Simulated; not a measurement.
# Timings for C4F12Sn: PBE, RPA@PBE and more

C4F12Sn has 17 atoms, and is taken here as neutral and with spin multiplicity 1. A run at the RPA@PBE/def2-SVP level (250 basis functions) needed 21 s, on 4 threads of an Arm Neoverse V1, building on an earlier run. Every run below took under a minute.

Neighbour distances: Sn–C 2.21 Å, C–F 1.34 Å. Single points, run with an electronic-structure code. Settings: no search from other starts. Each one ran with 4 threads of an Arm Neoverse V1.
- PBE-D4 (def2-SVP, 250 functions; core potential; started from an earlier run): 6.0 s; energy −1562.52529 hartree, HOMO–LUMO gap 5.84 eV
- r²SCAN-D4 (def2-TZVP, 546 functions; core potential; started from an earlier run): 29 s; energy −1564.96050 hartree, HOMO–LUMO gap 6.25 eV
- HF (STO-3G, 107 functions): 2.2 s; energy −7289.43592 hartree, HOMO–LUMO gap 16.66 eV
- PBE0-D4 (def2-SVP, 250 functions; core potential; started from an earlier run): 10 s; energy −1562.50869 hartree, HOMO–LUMO gap 8.31 eV
- MP2 (def2-SVP, 250 functions; 20 frozen orbitals; core potential; started from an earlier run): 14 s; energy −1559.76315 hartree, correlation energy −2.82039 hartree
- RPA@PBE (def2-SVP, 250 functions; 20 frozen orbitals; core potential; started from an earlier run): 21 s; energy −1560.86450 hartree, correlation energy −4.11190 hartree

No ratio to PBE-D4/def2-SVP is drawn for the higher levels, because of different settings or a start from an earlier run.

The RPA@PBE/def2-SVP run was launched with `dft run in.yaml --threads 4 --pin off --events-out ev --progress --plain --max-ram 6963MiB`.

Each time is the wall time of a single run on a shared host, where other jobs can slow it. The program was a development build of December 2026, and later builds may differ in speed. Results belong to these settings; their convergence is not shown here.
